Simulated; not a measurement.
# The cost of calculations on Ga6Sb5H18

Ga6Sb5H18 has 29 atoms, and is taken here as neutral and with spin multiplicity 2. A run at the B3LYP-D4/def2-TZVP level (646 basis functions) finished in 19 s, on one NVIDIA H100 GPU and 2 threads of an AMD EPYC 7R13 (Zen 3), building on an earlier run. Every run below took under a minute.

Neighbour distances: Ga–Sb 2.65 to 2.74 Å, Sb–H 1.72 to 1.73 Å, Ga–H 1.58 to 1.59 Å. Single points, computed with an electronic-structure code. Settings: def2-TZVP (646 functions); unrestricted; no search from other starts; density fitting; core potential. Each run used one NVIDIA H100 GPU and 2 threads of an AMD EPYC 7R13 (Zen 3).

| Method | Energy (hartree) | Wall time | Notes |
| --- | --- | --- | --- |
| PBE-D4 | −12759.55241 | 15 s | started from an earlier run |
| B3LYP-D4 | −12762.10924 | 19 s | started from an earlier run |
| PBE0-D4 | −12759.85732 | 17 s |  |

No ratio to PBE-D4 is drawn for B3LYP-D4 or PBE0-D4, because of different settings or a start from an earlier run.

The B3LYP-D4 run was launched with `dft run in.yaml --threads 2 --pin off --events-out ev --progress --plain --max-ram 32768MiB --backend cuda --devices 0, --max-vram 18GiB`.

Times are wall-clock times, each measured once on a shared host, where other jobs can slow it. Other jobs may have used the GPU too. The times of the program are those of a development build of December 2026. Results belong to these settings; their convergence is not shown here.
